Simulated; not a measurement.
# What PBE and CCSD(T) cost for CH6F2O2Si2

CH6F2O2Si2 (SMILES O[SiH](F)C[SiH](O)F) has 13 atoms, and is taken here as neutral and with spin multiplicity 1. A run at the CCSD(T)/def2-TZVPP level (323 basis functions) finished in 15 s, on one NVIDIA H100 GPU and 2 threads of an AMD EPYC 7R13 (Zen 3).

Neighbour distances include: Si–F 1.60 to 1.61 Å, Si–O 1.63 Å, Si–C 1.85 to 1.86 Å, Si–H 1.47 to 1.48 Å. Single points, run with an electronic-structure code. Each run used one NVIDIA H100 GPU and 2 threads of an AMD EPYC 7R13 (Zen 3).

| Method | Basis | Energy (hartree) | Correlation energy (hartree) | HOMO–LUMO gap (eV) | Dipole (D) | Wall time | Notes |
| --- | --- | --- | --- | --- | --- | --- | --- |
| PBE-D4 | def2-TZVPP (323 functions) | −970.60184 | – | 6.90 | 2.99 | 6.5 s | also forces |
| r²SCAN-D4 | def2-TZVPP (323 functions) | −971.08014 | – | 7.84 | 3.04 | 4.7 s | also forces |
| PBE0-D4 | def2-TZVPP (323 functions) | −970.66746 | – | 9.21 | – | 4.7 s |  |
| ωB97M-V | def2-TZVPP (323 functions) | −971.15668 | – | 12.88 | 3.06 | 9.5 s | also forces |
| ωB97X-V | def2-TZVPP (323 functions) | −971.08437 | – | 13.51 | – | 8.1 s |  |
| B2PLYP | def2-TZVPP (323 functions) | −970.83263 | – | – | – | 5.5 s | 15 frozen orbitals |
| MP2 | def2-QZVPP (605 functions) | −969.85833 | −1.50758 | – | – | 8.5 s | 15 frozen orbitals |
| CCSD(T) | def2-TZVPP (323 functions) | −969.78110 | −1.46812 | – | – | 15 s | 15 frozen orbitals |

No ratio to PBE-D4/def2-TZVPP is drawn for the higher levels, because of different settings or a GPU on a shared host. A busy host probably lengthened the runs of PBE-D4/def2-TZVPP, ωB97M-V/def2-TZVPP and ωB97X-V/def2-TZVPP.

The CCSD(T)/def2-TZVPP run was launched with `dft run in.yaml --threads 2 --pin off --events-out ev --progress --plain --max-ram 32768MiB --backend cuda --devices 0, --max-vram 18GiB`.

Each time is the wall time of a single run on a host shared with other jobs, which makes it rough. Other jobs may have used the GPU too. The program was a development build of December 2026, and later builds may differ in speed. Unless noted, its times include a search for a lower state from other starts. The results hold for the settings shown, and need not be converged.
